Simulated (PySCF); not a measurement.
# The cost of calculations on C6H9BClN

C6H9BClN (SMILES ClC[BH2-][n+]1ccccc1) has 18 atoms, and is taken here as neutral and with spin multiplicity 1. A TDDFT calculation at the B3LYP/def2-SVPD level (259 basis functions) needed 2.2 min in PySCF, on 1 thread of an Intel Xeon at 2.5 GHz.

Neighbour distances include: C–Cl 1.82 Å, C–N 1.34 Å, B–N 1.60 Å, C–C 1.39 Å. TDDFT calculation with polarisability, computed with PySCF 2.14.0 (with in-house routines). Settings: def2-SVPD (259 functions); density fitting; continuum solvent, dimethylsulfoxide. B3LYP (6 singlets) took 2.2 min on 1 thread of an Intel Xeon at 2.5 GHz. Result: lowest singlet excitation 4.77 eV, HOMO–LUMO gap 5.48 eV.

The geometry is the same as above. NMR calculation, computed with PySCF 2.14.0 (with in-house routines). Settings: pcSseg-1 (205 functions); density fitting; continuum solvent, methanol. PBE0 took 93 s on 1 thread of an Intel Xeon at 2.5 GHz. Result: mean C shielding 55.8 ppm, mean H shielding 25.27 ppm, HOMO–LUMO gap 5.86 eV.

Times are wall-clock times, each measured once on a host shared with other jobs, which makes it rough. The results hold for the settings shown, and need not be converged.
